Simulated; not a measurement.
# CH3BTe at 6 levels of theory: results, times and hardware

CH3BTe has 6 atoms, and is taken here as neutral and with spin multiplicity 1. A run at the CCSD(T)/def2-TZVPP level (154 basis functions) finished in 31 s, on 2 threads of an Arm Neoverse V2. Every run below took under a minute.

Neighbour distances: B–Te 2.07 Å, B–C 1.38 Å, Te–H 1.66 Å, C–H 1.09 Å. Single points, computed with an electronic-structure code. Settings: def2-TZVPP (154 functions); core potential. Hardware for each run: 2 threads of an Arm Neoverse V2.

| Method | Energy (hartree) | Correlation energy (hartree) | HOMO–LUMO gap (eV) | Wall time | Notes |
| --- | --- | --- | --- | --- | --- |
| PBE-D4 | −332.65889 | – | – | 1.2 s |  |
| r²SCAN-D4 | −332.82179 | – | – | 2.6 s |  |
| B3LYP-D4 | −332.86432 | – | – | 1.8 s |  |
| PBE0-D4 | −332.68516 | – | 5.54 | 1.8 s |  |
| ωB97M-V | −332.69300 | – | – | 6.0 s |  |
| CCSD(T) | −332.02042 | −0.74665 | – | 31 s | 6 frozen orbitals |

With matching settings and hardware, r²SCAN-D4 took about 2.1 times as long as PBE-D4, ωB97M-V about 4.8 times and CCSD(T) about 24 times.

The CCSD(T) run was launched with `dft run in.yaml --threads 2 --pin off --events-out ev --progress --plain --max-ram 4352MiB`.

Times are wall-clock times, each measured once on a shared host, where other jobs can slow it. The times of the program are those of a development build of December 2026. Unless noted, its times include a search for a lower state from other starts. The results hold for the settings shown, and need not be converged.
